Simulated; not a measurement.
# Timings for WB6: PBE, CCSD(T) and more

WB6 has 7 atoms, and is taken here with a charge of +1 and with spin multiplicity 2. A run at the CCSD(T)/def2-SVP level (116 basis functions) finished in 16 s, on 4 threads of an AMD EPYC 9R45 (Zen 5), building on an earlier run. Every run below took under a minute.

Neighbour distances: W–B 2.05 to 2.24 Å, B–B 1.56 to 1.73 Å. Single points, computed with an electronic-structure code. Settings: unrestricted; no search from other starts; core potential; started from an earlier run. Each run used 4 threads of an AMD EPYC 9R45 (Zen 5).

| Method | Basis | Energy (hartree) | Correlation energy (hartree) | Wall time | Notes |
| --- | --- | --- | --- | --- | --- |
| PBE-D4 | def2-TZVP (226 functions) | −215.46334 | – | 2.1 s | also forces |
| r²SCAN-D4 | def2-TZVP (226 functions) | −215.58316 | – | 3.4 s |  |
| PBE0-D4 | def2-TZVP (226 functions) | −215.41046 | – | 3.0 s |  |
| ωB97M-V | def2-TZVP (226 functions) | −215.44148 | – | 18 s |  |
| ωB97X-V | def2-TZVP (226 functions) | −215.50437 | – | 17 s |  |
| B2PLYP | def2-TZVP (226 functions) | −215.32605 | – | 4.6 s | 6 frozen orbitals |
| MP2 | def2-TZVP (226 functions) | −214.75502 | −0.84123 | 2.6 s | 6 frozen orbitals |
| CCSD(T) | def2-SVP (116 functions) | −214.55214 | −0.81802 | 16 s | 6 frozen orbitals |

No ratio to PBE-D4/def2-TZVP is drawn for the higher levels, since the runs differ in settings. ⟨S²⟩ of the unrestricted determinant reaches 3.12, against 0.75 for a pure spin state. The T1 diagnostic reaches 0.088, so coupled cluster is less dependable here than usual.

The CCSD(T)/def2-SVP run was launched with `dft run in.yaml --threads 4 --pin off --events-out ev --progress --plain --max-ram 4787MiB`.

Times are wall-clock times, each measured once on a shared host, where other jobs can slow it. The program was a development build of December 2026, and later builds may differ in speed. The results hold for the settings shown, and need not be converged.
